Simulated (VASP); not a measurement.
# The cost of calculations on Mg3FeO4

The system is a crystal of composition Mg3FeO4. A run at the r²SCAN level (8 atoms, 1×1×1 k mesh) needed 56 s in VASP, with 1 MPI rank on an AMD EPYC 7R13 (Zen 3). Every run below took under a minute.

Cell: 8 atoms, space group Pm-3m, edges of 3.800 Å, angles of 90°, 6.86 Å³ per atom. Single points with populations, computed with VASP 6.6.1. Settings: plane waves to 520 eV with PAW (Fe, Mg, O); a 1×1×1 k mesh; spin-polarised.
- PBE: 20 s with 1 MPI rank on an Intel Xeon Platinum 8559C (Emerald Rapids); pressure 124.6 GPa, net moment 0.39 μB
- r²SCAN: 56 s with 1 MPI rank on an AMD EPYC 7R13 (Zen 3); pressure 119.0 GPa, net moment 0.03 μB

No cost ratio is given, since the runs differ in hardware and settings. The time of r²SCAN includes a first step with PBE, which took 15 s.

Each step of the r²SCAN run was launched with `mpirun -np 1 vasp_gam > vasp.out`.

Each time is the wall time of a single run on a host shared with other jobs, which makes it rough. The 1×1×1 mesh is coarse, and a denser one would cost more. Results belong to these settings; their convergence is not shown here.
